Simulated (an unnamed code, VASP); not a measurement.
# The cost of calculations on Rb2PtH6

The system is a crystal of composition Rb2PtH6. A relaxation of cell and atoms at the r²SCAN+rVV10 level (9 atoms, 6×6×4 k mesh) took 37 min in VASP, with 1 MPI rank on an AMD EPYC (Zen 5).

Starting cell: 9 atoms, space group P4/mmm, edges of 3.568, 3.568 and 9.682 Å, angles of 90°, 13.70 Å³ per atom. Relaxation of cell and atoms, run with VASP 6.6.1. Settings: plane waves to 550 eV with PAW (H, Pt, Rb_sv); a 6×6×4 k mesh; no spin polarisation. r²SCAN+rVV10 took 37 min with 1 MPI rank on an AMD EPYC (Zen 5). Result: relaxed volume 13.81 Å³/atom, no gap.

The time of r²SCAN+rVV10 includes a first relaxation with PBE, which took 9.4 min.

Starting cell: 9 atoms, space group P4/mmm, edges of 4.292, 4.292 and 8.397 Å, angles of 90°, 17.19 Å³ per atom. Relaxation of cell and atoms, run with the unnamed code. Settings: plane waves to 420 eV with PAW; a 6×6×4 k mesh; no spin polarisation; PBEsol. Result: relaxed volume 13.70 Å³/atom, no gap.

Each step of the r²SCAN+rVV10 run was launched with `mpirun -np 1 vasp_std > vasp.out`.

Each time is the wall time of a single run on a host shared with other jobs, which makes it rough. The unnamed code was a development build of December 2026. Results belong to these settings; their convergence is not shown here.
